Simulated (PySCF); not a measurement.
# How long does B3LYP take for C7H11Ho?

C7H11Ho has 19 atoms, and is taken here as neutral and with spin multiplicity 1. A run at the B3LYP level (186 basis functions) needed 14 s in PySCF, on 4 threads of an Arm Neoverse V1, building on an earlier run. Every run below took under a minute.

Neighbour distances: Ho–C 2.38 to 2.68 Å, C–C 1.41 to 1.42 Å, C–H 1.09 to 1.11 Å. Single points with forces, computed with PySCF 2.14.0. Settings: Ho lcecp-1-SVP with ECP56, C def2-SVP, H def2-SVP (186 functions); density fitting; 10 f electrons in the core, outside the multiplicity; started from an earlier run. Each run used 4 threads of an Arm Neoverse V1.

| Method | Energy (hartree) | HOMO–LUMO gap (eV) | Dipole (D) | Wall time |
| --- | --- | --- | --- | --- |
| B3LYP | −310.84700 | 3.85 | 1.43 | 14 s |
| CAM-B3LYP | −310.62326 | 6.53 | 1.45 | 20 s |

No cost ratio is given, because of a start from an earlier run.

The B3LYP run was launched with `OMP_NUM_THREADS=4 python run.py`.

Each time is the wall time of a single run on a host shared with other jobs, which makes it rough. Results belong to these settings; their convergence is not shown here.
